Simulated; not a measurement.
How long does CCSD(T) take for C6H5BO?

C6H5BO (SMILES C#CC1=CC=CB1O) has 13 atoms, and is taken here as neutral and with spin multiplicity 1. A run at the CCSD(T)/def2-SVP level (137 basis functions) took 64 s, on 2 threads of an Intel Xeon at 2.5 GHz (Skylake/Cascade Lake). Every run below took under five minutes.

Neighbour distances include: B–O 1.34 Å, C–C 1.22 to 1.49 Å, B–C 1.58 to 1.60 Å, O–H 0.96 Å. Single points, computed with an electronic-structure code. Each run used 2 threads of an Intel Xeon at 2.5 GHz (Skylake/Cascade Lake).

Method   Basis                       Energy (hartree)  Correlation energy (hartree)  Wall time  Notes
MP2      def2-TZVPP (318 functions)  −330.99136        −1.24491                      37 s       8 frozen orbitals
CCSD(T)  def2-SVP (137 functions)    −330.48665        −1.11155                      64 s       8 frozen orbitals

No cost ratio is given, since the runs differ in settings.

Another geometry was used too. Neighbour distances include: B–O 1.32 Å, C–C 1.20 to 1.47 Å, B–C 1.58 to 1.60 Å, O–H 0.96 Å. Single point, computed with an electronic-structure code. Settings: def2-SVP (137 functions); no search from other starts. r²SCAN-D4 took 5.1 s on 2 threads of an Intel Xeon at 2.5 GHz (Skylake/Cascade Lake). Result: energy −331.22599 hartree, HOMO–LUMO gap 2.09 eV.

The CCSD(T)/def2-SVP run was launched with:
    dft run input.yaml --threads 2 --pin off --max-ram 5220MiB --events-out events.jsonl --progress --plain --runs-dir runs

Each time is the wall time of a single run on a host shared with other jobs, which makes it rough. The times of the program are those of a development build of December 2026. Unless noted, its times include a search for a lower state from other starts. The results hold for the settings shown, and need not be converged.
